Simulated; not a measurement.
How long does r²SCAN take for CH2FOTe?

CH2FOTe (SMILES FC1O[TeH+]1) has 6 atoms, and is taken here with a charge of +1 and with spin multiplicity 1. A run at the r²SCAN-D4/def2-SVP level (78 basis functions) took 4.2 s, on 1 thread of an Intel Xeon at 2.5 GHz (Skylake/Cascade Lake). Every run below took under ten seconds.

Neighbour distances include: Te–O 2.03 Å, C–Te 2.30 Å, C–F 1.29 Å, C–O 1.29 Å. Single points, run with an electronic-structure code. Each one ran with 1 thread of an Intel Xeon at 2.5 GHz (Skylake/Cascade Lake).

Method     Basis                    Energy (hartree)  Wall time  Notes
r²SCAN-D4  def2-SVP (78 functions)  −481.86862        4.2 s      no search from other starts; core potential
HF         STO-3G (44 functions)    −6757.29033       1.9 s

No ratio is drawn from the two times, since the runs differ in settings.

The r²SCAN-D4/def2-SVP run was launched with:
    dft run input.yaml --threads 1 --pin off --max-ram 2610MiB --events-out events.jsonl --progress --plain --runs-dir runs

Times are wall-clock times, each measured once on a shared host, where other jobs can slow it. The times of the program are those of a development build of December 2026. Unless noted, its times include a search for a lower state from other starts. Results belong to these settings; their convergence is not shown here.
